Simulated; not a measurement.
# C4H6Na at 2 levels of theory: results, times and hardware

C4H6Na has 11 atoms, and is taken here as neutral and with spin multiplicity 2. A run at the r²SCAN-D4/def2-SVP level (101 basis functions) needed 4.5 s, on 2 threads of an Arm Neoverse V1. Every run below took under ten seconds.

Neighbour distances: Na–C 2.39 to 2.89 Å, C–C 1.37 to 1.52 Å, C–H 1.08 to 1.12 Å. Single points, run with an electronic-structure code. Settings: unrestricted. Hardware for each run: 2 threads of an Arm Neoverse V1.

| Method | Basis | Energy (hartree) | Wall time | Notes |
| --- | --- | --- | --- | --- |
| r²SCAN-D4 | def2-SVP (101 functions) | −317.90561 | 4.5 s | no search from other starts |
| HF | STO-3G (35 functions) | −312.79114 | 0.18 s |  |

No cost ratio is given, since the runs differ in settings.

The r²SCAN-D4/def2-SVP run was launched with `dft run input.yaml --threads 2 --pin off --max-ram 4350MiB --events-out events.jsonl --progress --plain --runs-dir runs`.

Times are wall-clock times, each measured once on a host shared with other jobs, which makes it rough. The program was a development build of December 2026, and later builds may differ in speed. Unless noted, its times include a search for a lower state from other starts. Results belong to these settings; their convergence is not shown here.
